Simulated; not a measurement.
# The cost of calculations on C4H5B2Cl

C4H5B2Cl (SMILES BC1=C(Cl)BC=C1) has 12 atoms, and is taken here as neutral and with spin multiplicity 1. A run at the r²SCAN-D4/def2-SVP level (127 basis functions) took 1.9 s, on 2 threads of an Intel Xeon 6975P-C (Granite Rapids). Every run below took under ten seconds.

Neighbour distances include: C–Cl 1.70 Å, C–C 1.34 to 1.50 Å, B–C 1.53 to 1.60 Å, C–H 1.08 Å. Single points, run with an electronic-structure code. Each run used 2 threads of an Intel Xeon 6975P-C (Granite Rapids).
- r²SCAN-D4 (def2-SVP, 127 functions; no search from other starts): 1.9 s; energy −664.79306 hartree, HOMO–LUMO gap 1.52 eV
- HF (STO-3G, 44 functions): 0.22 s; energy −655.77320 hartree

No ratio is drawn from the two times, since the runs differ in settings.

The r²SCAN-D4/def2-SVP run was launched with `dft run input.yaml --threads 2 --pin off --max-ram 5220MiB --events-out events.jsonl --progress --plain --runs-dir runs`.

Times are wall-clock times, each measured once on a shared host, where other jobs can slow it. The program was a development build of December 2026, and later builds may differ in speed. Unless noted, its times include a search for a lower state from other starts. Results belong to these settings; their convergence is not shown here.
